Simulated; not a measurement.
# What PBE and CCSD(T) cost for CH4BN

CH4BN has 7 atoms, and is taken here as neutral and with spin multiplicity 1. A run at the CCSD(T)/def2-TZVP level (117 basis functions) took 10 s, on 1 thread of an Arm Neoverse V2. Every run below took under a minute.

Neighbour distances: C–N 1.40 Å, B–N 1.24 Å, C–H 1.10 Å, B–H 1.18 Å. Single points, run with an electronic-structure code. Settings: def2-TZVP (117 functions). Each run used 1 thread of an Arm Neoverse V2.

| Method | Energy (hartree) | Correlation energy (hartree) | Wall time | Notes |
| --- | --- | --- | --- | --- |
| BLYP | −120.11001 | – | 1.6 s |  |
| PBE | −119.98945 | – | 1.6 s |  |
| r²SCAN | −120.07765 | – | 3.3 s |  |
| HF | −119.37069 | – | 0.66 s |  |
| B3LYP | −120.16737 | – | 1.9 s |  |
| PBE0-D4 | −120.00407 | – | 1.7 s |  |
| ωB97M-V | −120.09667 | – | 7.2 s |  |
| B2PLYP | −120.04784 | – | 3.3 s | 3 frozen orbitals |
| MP2 | −119.83664 | −0.46595 | 1.1 s | 3 frozen orbitals |
| RPA@PBE | −120.10950 | −0.76590 | 3.6 s | 3 frozen orbitals |
| CCSD(T) | −119.88094 | −0.51024 | 10 s | 3 frozen orbitals |

On like hardware and at like settings, ωB97M-V took about 4.5 times as long as PBE, B2PLYP about 2.1 times and MP2 about 0.71 times. A ratio under one can come from fewer iterations or a quieter host. No ratio to PBE is drawn for RPA@PBE or CCSD(T), since the runs differ in settings. MP2 gives 91 % of the correlation energy of CCSD(T).

The CCSD(T) run was launched with `dft run input.yaml --threads 1 --pin off --max-ram 3480MiB --events-out events.jsonl --progress --plain --runs-dir runs`.

Times are wall-clock times, each measured once on a shared host, where other jobs can slow it. The times of the program are those of a development build of December 2026. Unless noted, its times include a search for a lower state from other starts. The results hold for the settings shown, and need not be converged.
